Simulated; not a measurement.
# C10H24O3Si at 3 levels of theory: results, times and hardware

C10H24O3Si has 38 atoms, and is taken here as neutral and with spin multiplicity 3, which need not be its ground state. A run at the PBE0-D4/def2-TZVP level (584 basis functions) finished in 8.5 s, on one NVIDIA H100 GPU and 2 threads of an AMD EPYC 7R13 (Zen 3). Every run below took under ten seconds.

Neighbour distances include: Si–O 1.67 Å, Si–C 1.87 Å, C–O 1.43 to 1.44 Å, C–C 1.52 to 1.53 Å. Single points, computed with an electronic-structure code. Settings: def2-TZVP (584 functions); unrestricted; no search from other starts; density fitting. Hardware for each run: one NVIDIA H100 GPU and 2 threads of an AMD EPYC 7R13 (Zen 3).

| Method | Energy (hartree) | Wall time | Notes |
| --- | --- | --- | --- |
| PBE-D4 | −909.93710 | 6.0 s | started from an earlier run |
| r²SCAN-D4 | −910.47041 | 7.5 s | started from an earlier run |
| PBE0-D4 | −910.00016 | 8.5 s |  |

No ratio to PBE-D4 is drawn for r²SCAN-D4 or PBE0-D4, because of different settings or a start from an earlier run.

The PBE0-D4 run was launched with `dft run in.yaml --threads 2 --pin off --events-out ev --progress --plain --max-ram 32768MiB --backend cuda --devices 0, --max-vram 18GiB`.

Times are wall-clock times, each measured once on a shared host, where other jobs can slow it. Other jobs may have used the GPU too. The program was a development build of December 2026, and later builds may differ in speed. Results belong to these settings; their convergence is not shown here.
